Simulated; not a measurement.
# What PBE and CCSD(T) cost for CH2OSe

CH2OSe has 5 atoms, and is taken here with a charge of +1 and with spin multiplicity 2. A run at the CCSD(T)/def2-TZVPP level (138 basis functions) finished in 2.5 min, on 2 threads of an Arm Neoverse N1. Every run below took under five minutes.

Neighbour distances: C–Se 1.93 Å, C–O 1.19 Å, Se–H 1.47 Å, C–H 1.10 Å. Single points, computed with an electronic-structure code. Settings: unrestricted. Hardware for each run: 2 threads of an Arm Neoverse N1.

| Method | Basis | Energy (hartree) | Correlation energy (hartree) | Wall time | Notes |
| --- | --- | --- | --- | --- | --- |
| PBE-D4 | def2-TZVPP (138 functions) | −2515.27778 | – | 11 s |  |
| r²SCAN-D4 | def2-TZVPP (138 functions) | −2515.68519 | – | 27 s |  |
| B3LYP-D4 | def2-TZVPP (138 functions) | −2515.79310 | – | 22 s |  |
| PBE0-D4 | def2-TZVPP (138 functions) | −2515.34255 | – | 19 s |  |
| ωB97M-V | def2-TZVPP (138 functions) | −2515.57758 | – | 50 s |  |
| B2PLYP | def2-TZVPP (138 functions) | −2515.29215 | – | 26 s | 11 frozen orbitals |
| MP2 | def2-QZVPP (263 functions) | −2514.42706 | −0.93373 | 59 s | 11 frozen orbitals |
| CCSD(T) | def2-TZVPP (138 functions) | −2514.10566 | −0.66498 | 2.5 min | 11 frozen orbitals |

No ratio to PBE-D4/def2-TZVPP is drawn for the higher levels, because of different settings or searches for a lower state. ⟨S²⟩ of the unrestricted determinant reaches 0.94, against 0.75 for a pure spin state.

The CCSD(T)/def2-TZVPP run was launched with `dft run in.yaml --threads 2 --pin off --events-out ev --progress --plain --max-ram 4352MiB`.

Each time is the wall time of a single run on a host shared with other jobs, which makes it rough. The program was a development build of December 2026, and later builds may differ in speed. Unless noted, its times include a search for a lower state from other starts. The results hold for the settings shown, and need not be converged.
